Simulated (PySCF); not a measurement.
# Timings for C8H6O2: KT2 and PBE0

C8H6O2 (SMILES c1coc(-c2ccco2)c1) has 16 atoms, and is taken here as neutral and with spin multiplicity 1. An NMR calculation at the PBE0/pcSseg-1 level (200 basis functions) took 23 s in PySCF, on 1 thread of an Arm Neoverse V2. Every run below took under a minute.

Neighbour distances: C–O 1.35 Å, C–C 1.36 to 1.44 Å, C–H 1.09 Å. NMR calculations, computed with PySCF 2.14.0 (with in-house routines). Settings: pcSseg-1 (200 functions); density fitting. Each one ran with 1 thread of an Arm Neoverse V2.

| Method | Mean C shielding (ppm) | Mean H shielding (ppm) | HOMO–LUMO gap (eV) | Wall time | Notes |
| --- | --- | --- | --- | --- | --- |
| KT2 | 62.0 | 24.43 | 3.31 | 34 s |  |
| PBE0 | 53.6 | 24.35 | 5.03 | 23 s | also field gradients |

No ratio is drawn from the two times, since the runs differ in settings.

Times are wall-clock times, each measured once on a host shared with other jobs, which makes it rough. Results belong to these settings; their convergence is not shown here.
